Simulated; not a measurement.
# What r²SCAN and CCSD(T) cost for C5H6BFO2

C5H6BFO2 (SMILES C=CC1=CO[BH-](F)[O+]=C1) has 15 atoms, and is taken here as neutral and with spin multiplicity 1. A run at the CCSD(T)/def2-SVP level (156 basis functions) took 68 s, on 4 threads of an Arm Neoverse V1. Every run below took under five minutes.

Neighbour distances include: C–O 1.28 Å, B–F 1.37 Å, B–O 1.54 Å, C–C 1.34 to 1.46 Å. Single points, computed with an electronic-structure code. Each one ran with 4 threads of an Arm Neoverse V1.
- MP2 (def2-TZVPP, 363 functions; 9 frozen orbitals): 15 s; energy −468.54180 hartree, correlation energy −1.59658 hartree
- CCSD(T) (def2-SVP, 156 functions; 9 frozen orbitals): 68 s; energy −467.77567 hartree, correlation energy −1.37565 hartree

No ratio is drawn from the two times, since the runs differ in settings.

Another geometry was used too. Neighbour distances include: C–O 1.27 Å, B–F 1.38 Å, B–O 1.53 Å, C–C 1.33 to 1.46 Å. Single point, run with an electronic-structure code. Settings: def2-SVP (156 functions); no search from other starts. r²SCAN-D4 took 2.0 s on 4 threads of an Arm Neoverse V1. Result: energy −468.76349 hartree.

The CCSD(T)/def2-SVP run was launched with `dft run input.yaml --threads 4 --pin off --max-ram 7830MiB --events-out events.jsonl --progress --plain --runs-dir runs`.

Times are wall-clock times, each measured once on a host shared with other jobs, which makes it rough. The times of the program are those of a development build of December 2026. Unless noted, its times include a search for a lower state from other starts. Results belong to these settings; their convergence is not shown here.
